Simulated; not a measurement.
# What PBE and PBE0 cost for V2B2

V2B2 has 4 atoms, and is taken here with a charge of −1 and with spin multiplicity 2. A run at the PBE0-D4/def2-TZVPD level (170 basis functions) took 5.5 s, on 4 threads of an AMD EPYC 9R45 (Zen 5), building on an earlier run.

Neighbour distances: V–V 1.80 Å, V–B 2.12 Å, B–B 1.54 Å. Single points, computed with an electronic-structure code. Settings: def2-TZVPD (170 functions); unrestricted; no search from other starts; started from an earlier run. Hardware for each run: 4 threads of an AMD EPYC 9R45 (Zen 5).
- PBE-D4: 2.0 s; energy −1937.08873 hartree
- r²SCAN-D4: 8.5 s; energy −1937.47717 hartree
- PBE0-D4: 5.5 s; energy −1937.03028 hartree

No ratio to PBE-D4 is drawn for r²SCAN-D4 or PBE0-D4, because of a start from an earlier run. The highest filled level lies above zero in at least one run, where the extra charge is then held only by the finite basis. ⟨S²⟩ of the unrestricted determinant reaches 1.68, against 0.75 for a pure spin state.

The PBE0-D4 run was launched with `dft run in.yaml --threads 4 --pin off --events-out ev --progress --plain --max-ram 3916MiB`.

Each time is the wall time of a single run on a host shared with other jobs, which makes it rough. The times of the program are those of a development build of December 2026. The results hold for the settings shown, and need not be converged.
